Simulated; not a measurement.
# How long does r²SCAN take for Ir3Pt5?

The system is a crystal of composition Ir3Pt5. A relaxation of cell and atoms at the r²SCAN level (8 atoms, 8×8×8 k mesh) finished in 6.0 min, on 1 thread of an Arm Neoverse V2.

Starting cell: 8 atoms, space group I4/mmm, edges of 5.521 Å, angles of 60°, 14.88 Å³ per atom. Relaxation of cell and atoms, run with an electronic-structure code. Settings: plane waves to 500 eV with PAW; an 8×8×8 k mesh; no spin polarisation. r²SCAN took 6.0 min on 1 thread of an Arm Neoverse V2. Result: relaxed volume 14.87 Å³/atom, no gap.

Starting cell: 8 atoms, space group I4/mmm, edges of 5.562 Å, angles of 60°, 15.21 Å³ per atom. Relaxation of cell and atoms, run with an electronic-structure code. Settings: plane waves to 420 eV with PAW; an 8×8×8 k mesh; no spin polarisation. PBE took 98 s on 1 thread of an Intel Xeon Platinum 8488C (Sapphire Rapids). Result: relaxed volume 15.20 Å³/atom, no gap.

The r²SCAN run was launched with `dft run input.yaml --threads 1 --pin off --max-ram 2560MiB --backend cpu --events-out ev --progress --plain --runs-dir out`.

Each time is the wall time of a single run on a host shared with other jobs, which makes it rough. The times of the program are those of a development build of December 2026. The results hold for the settings shown, and need not be converged.
